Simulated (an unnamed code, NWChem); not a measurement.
# The cost of calculations on TiBrClF2

TiBrClF2 (SMILES [F][Ti]([F])([Cl])[Br]) has 5 atoms, and is taken here as neutral and with spin multiplicity 1. A run at the CCSD(T)/def2-TZVPP level (216 basis functions) finished in 69 s in the unnamed code, on 4 threads of an Arm Neoverse V2.

Neighbour distances: Ti–Br 2.33 Å, Ti–Cl 2.17 Å, Ti–F 1.73 Å. Single points, computed with the unnamed code.

| Method | Basis | Energy (hartree) | Correlation energy (hartree) | HOMO–LUMO gap (eV) | Dipole (D) | Wall time | Hardware | Notes |
| --- | --- | --- | --- | --- | --- | --- | --- | --- |
| BLYP-D4 | def2-TZVPP (216 functions) | −4083.97886 | – | 3.54 | – | 2.3 s | 4 threads, Arm Neoverse V2 |  |
| revPBE-D4 | def2-TZVPP (216 functions) | −4083.45913 | – | 3.62 | – | 2.2 s | 4 threads, Arm Neoverse V2 |  |
| B97M-V | def2-TZVPP (216 functions) | −4083.04593 | – | 4.01 | – | 9.5 s | 4 threads, Arm Neoverse V2 |  |
| r²SCAN-D4 | def2-TZVPP (216 functions) | −4083.77025 | – | 3.95 | 0.29 | 6.0 s | 4 threads, Arm Neoverse V2 | also forces |
| HF | def2-SVP (109 functions) | −4078.70758 | – | 12.15 | – | 6.6 s | 1 thread, Arm Neoverse V1 |  |
| HSE06-D4 | def2-TZVPP (216 functions) | −4083.04602 | – | 4.93 | – | 4.5 s | 4 threads, Arm Neoverse V2 |  |
| LC-ωPBE | def2-TZVPP (216 functions) | −4083.11919 | – | 10.44 | – | 3.1 s | 4 threads, Arm Neoverse V2 |  |
| PBE0-D4 | def2-TZVPP (216 functions) | −4083.06516 | – | 5.70 | – | 4.0 s | 4 threads, Arm Neoverse V2 |  |
| PBE-QIDH | def2-TZVPP (216 functions) | −4082.52870 | – | – | – | 7.0 s | 4 threads, Arm Neoverse V2 | 21 frozen orbitals |
| MP2 | def2-QZVPP (366 functions) | −4081.47473 | −1.81702 | – | – | 15 s | 4 threads, Arm Neoverse V2 | 21 frozen orbitals |
| RPA@PBE | def2-TZVPP (216 functions) | −4081.56048 | −2.12052 | – | – | 4.6 s | 4 threads, Arm Neoverse V2 | 21 frozen orbitals |
| CCSD(T) | def2-TZVPP (216 functions) | −4081.03941 | −1.46848 | – | – | 69 s | 4 threads, Arm Neoverse V2 | 21 frozen orbitals |

With matching settings and hardware, PBE-QIDH/def2-TZVPP took about 3.0 times as long as BLYP-D4/def2-TZVPP, RPA@PBE/def2-TZVPP about 2.0 times and CCSD(T)/def2-TZVPP about 30 times. No ratio to BLYP-D4/def2-TZVPP is drawn for r²SCAN-D4/def2-TZVPP or MP2/def2-QZVPP, since the runs differ in settings.

The geometry is the same as above. Single points, run with NWChem 7.2.2 or 7.3.0.

| Method | Basis | Energy (hartree) | Correlation energy (hartree) | Dipole (D) | Hardware | Notes |
| --- | --- | --- | --- | --- | --- | --- |
| SVWN5 | cc-pVDZ (116 functions) | −4075.51415 | – | 0.37 | 56 threads, Arm Neoverse N1 |  |
| B3LYP | 6-31G* (123 functions) | −4083.47420 | – | 0.26 | 1 thread, AMD EPYC 9R45 (Zen 5) | Cartesian functions; also forces |
| CCSD(T) | STO-3G (55 functions) | −4035.78317 | −0.21032 | – | 1 thread, AMD EPYC 9R45 (Zen 5) | 21 frozen orbitals |

No ratio to SVWN5/cc-pVDZ is drawn for B3LYP/6-31G* or CCSD(T)/STO-3G, since the runs differ in hardware and settings.

The CCSD(T)/def2-TZVPP run was launched with `dft run in.yaml --threads 4 --pin off --events-out ev --progress --plain --max-ram 10444MiB`.

Each time is the wall time of a single run, in some cases on a host shared with other jobs. The unnamed code was a development build of December 2026, and later builds may differ in speed. Unless noted, its times include a search for a lower state from other starts. Results belong to these settings; their convergence is not shown here.
